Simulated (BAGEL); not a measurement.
# SiNH2Cl2 at 3 levels of theory: results, times and hardware

SiNH2Cl2 has 6 atoms, and is taken here with a charge of −1 and with spin multiplicity 1. A run at the B3LYP/def2-SVPD level (114 basis functions) finished in 9.9 s in BAGEL, on 1 thread of an Arm Neoverse V2.

Neighbour distances: Si–Cl 2.04 Å, Si–N 1.73 Å, Si–H 1.47 Å, N–H 1.02 Å. Single points, run with BAGEL 1.2.2. Settings: def2-SVPD (114 functions); density fitting with qzvpp-jkfit. Each one ran with 1 thread of an Arm Neoverse V2.

| Method | Energy (hartree) | HOMO–LUMO gap (eV) | Wall time |
| --- | --- | --- | --- |
| HF | −1263.24997 | 9.06 | 2.6 s |
| B3LYP | −1265.62985 | 4.16 | 9.9 s |
| PBE0 | −1265.09536 | 4.65 | 11 s |

No ratio to HF is drawn for B3LYP or PBE0, because of a very short run.

The B3LYP run was launched with `BAGEL_NUM_THREADS=1 BAGEL calc.json > calc.out`.

Times are wall-clock times, each measured once on a shared host, where other jobs can slow it. The results hold for the settings shown, and need not be converged.
